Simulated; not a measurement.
# What PBE and HSE06 cost for Zr8O15

The system is a supercell of composition Zr8O15 with a charge of +1 per cell. A run at the HSE06 level (23 atoms, 1×1×1 shifted k mesh) needed 42 s, on one NVIDIA H100 GPU and 2 threads of an AMD EPYC 7R13 (Zen 3), building on an earlier run. Every run below took under a minute.

Cell: 23 atoms, edges of 7.357 Å, angles of 121°, 121° and 88.2°, 12.05 Å³ per atom. Single points with forces, run with an electronic-structure code. Settings: a 1×1×1 shifted k mesh; spin-polarised; total moment held. Hardware for each run: one NVIDIA H100 GPU and 2 threads of an AMD EPYC 7R13 (Zen 3).

| Method | Basis | Gap (eV) | Largest force (eV/Å) | Net moment (μB) | Wall time | Notes |
| --- | --- | --- | --- | --- | --- | --- |
| PBE | PAW, 550 eV | 1.04 | 0.008 | 1.00 | 18 s |  |
| r²SCAN | PAW, 500 eV | 1.40 | 0.106 | 1.00 | 41 s |  |
| HSE06 | PAW, 420 eV | 2.03 | 0.177 | 1.00 | 42 s | started from an earlier run; also populations, field gradients and analysis of states |

No ratio to PBE is drawn for r²SCAN or HSE06, since the runs differ in settings. At one k point in this cell, the results of HSE06 may be off.

Times are wall-clock times, each measured once on a shared host, where other jobs can slow it. Other jobs may have used the GPU too. The program was a development build of December 2026, and later builds may differ in speed. With spin, its times can include a search for a lower state. Gaps lie between the cell's highest filled and lowest empty level on the k mesh. The 1×1×1 mesh is coarse, and a denser one would cost more. The results hold for the settings shown, and need not be converged.
